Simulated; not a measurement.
Timings for Sn4P: PBE and r²SCAN

The system is a crystal of composition Sn4P. A run at the r²SCAN level (5 atoms, 12×12×4 k mesh) took 90 s, on 1 thread of an Intel Xeon 6975P-C (Granite Rapids). Every run below took under five minutes.

Cell: 5 atoms, space group P-3m1, edges of 4.083, 4.083 and 9.339 Å, angles of 90°, 90° and 120°, 26.96 Å³ per atom. Single points with forces, stress, bands on a path, DOS, Bader charges, populations and fields on a grid, run with an electronic-structure code. Settings: a 12×12×4 k mesh; no spin polarisation. Hardware for each run: 1 thread of an Intel Xeon 6975P-C (Granite Rapids).

Method  Basis        Gap (eV)  Pressure (GPa)  Largest force (eV/Å)  Wall time
PBE     PAW, 420 eV  none      0.0             0.002                 58 s
r²SCAN  PAW, 500 eV  none      −1.4            0.154                 90 s

No ratio is drawn from the two times, since the runs differ in settings.

The r²SCAN run was launched with:
    dft run input.yaml --threads 1 --pin off --max-ram 2560MiB --backend cpu --events-out ev --progress --plain --runs-dir out

Times are wall-clock times, each measured once on a shared host, where other jobs can slow it. The program was a development build of December 2026, and later builds may differ in speed. The results hold for the settings shown, and need not be converged.
